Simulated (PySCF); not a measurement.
# How long does PBE0 take for C5H9FO2?

C5H9FO2 (SMILES COCC(=O)CCF) has 17 atoms, and is taken here as neutral and with spin multiplicity 1. An NMR calculation at the PBE0/pcSseg-1 level (181 basis functions) took 44 s in PySCF, on 1 thread of an Intel Xeon Platinum 8223CL. Every run below took under a minute.

Neighbour distances: C–F 1.37 Å, C–O 1.20 to 1.41 Å, C–C 1.50 to 1.52 Å, C–H 1.09 to 1.10 Å. NMR calculations with field gradients, computed with PySCF 2.14.0 (with in-house routines). Settings: density fitting. Each run used 1 thread of an Intel Xeon Platinum 8223CL.
- PBE0 (pcSseg-1, 181 functions; also fields on a grid): 44 s; mean C shielding 89.1 ppm, mean H shielding 27.82 ppm, HOMO–LUMO gap 6.93 eV
- ωB97X (pcseg-1, 157 functions): 36 s; mean C shielding 101.1 ppm, mean H shielding 28.07 ppm, HOMO–LUMO gap 11.75 eV

No cost ratio is given, since the runs differ in settings.

Each time is the wall time of a single run on a shared host, where other jobs can slow it. The results hold for the settings shown, and need not be converged.
